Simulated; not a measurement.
How long does r²SCAN take for CHFGaOS?

CHFGaOS has 6 atoms, and is taken here with a charge of +1 and with spin multiplicity 1. A run at the r²SCAN-D4/def2-SVP level (97 basis functions) took 1.1 s, on 1 thread of an AMD EPYC 9R45 (Zen 5). Every run below took under ten seconds.

Neighbour distances include: Ga–O 2.15 Å, S–O 1.50 Å, C–S 1.64 Å, C–F 1.34 Å. Single points, computed with an electronic-structure code. Each one ran with 1 thread of an AMD EPYC 9R45 (Zen 5).

Method     Basis                    Energy (hartree)  HOMO–LUMO gap (eV)  Wall time  Notes
r²SCAN-D4  def2-SVP (97 functions)  −2535.85271       3.71                1.1 s      no search from other starts
HF         STO-3G (43 functions)    −2503.58606       –                   0.70 s

No ratio is drawn from the two times, since the runs differ in settings.

The r²SCAN-D4/def2-SVP run was launched with:
    dft run input.yaml --threads 1 --pin off --max-ram 2610MiB --events-out events.jsonl --progress --plain --runs-dir runs

Each time is the wall time of a single run on a shared host, where other jobs can slow it. The times of the program are those of a development build of December 2026. Unless noted, its times include a search for a lower state from other starts. The results hold for the settings shown, and need not be converged.
